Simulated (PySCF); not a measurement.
# Timings for BBr4: KT3, PBE0 and more

BBr4 (SMILES Br[B-](Br)(Br)Br) has 5 atoms, and is taken here with a charge of −1 and with spin multiplicity 1. An NMR calculation at the PBE0/pcSseg-2 level (288 basis functions) needed 89 s in PySCF, on 1 thread of an Intel Xeon Platinum 8259CL (Cascade Lake).

Neighbour distances: B–Br 2.02 to 2.03 Å. NMR calculations, computed with PySCF 2.14.0 (with in-house routines). Settings: pcSseg-2 (288 functions); density fitting. Each one ran with 1 thread of an Intel Xeon Platinum 8259CL (Cascade Lake).
- KT3: 90 s; HOMO–LUMO gap 5.42 eV
- B97-2: 72 s; HOMO–LUMO gap 7.36 eV
- PBE0 (also field gradients and fields on a grid): 89 s; HOMO–LUMO gap 7.68 eV
- ωB97X-D: 1.8 min; HOMO–LUMO gap 11.29 eV

At the same numerical settings on the same kind of machine, ωB97X-D took about 1.2 times as long as KT3. No ratio to KT3 is drawn for PBE0, since the runs differ in settings.

Each time is the wall time of a single run on a host shared with other jobs, which makes it rough. Results belong to these settings; their convergence is not shown here.
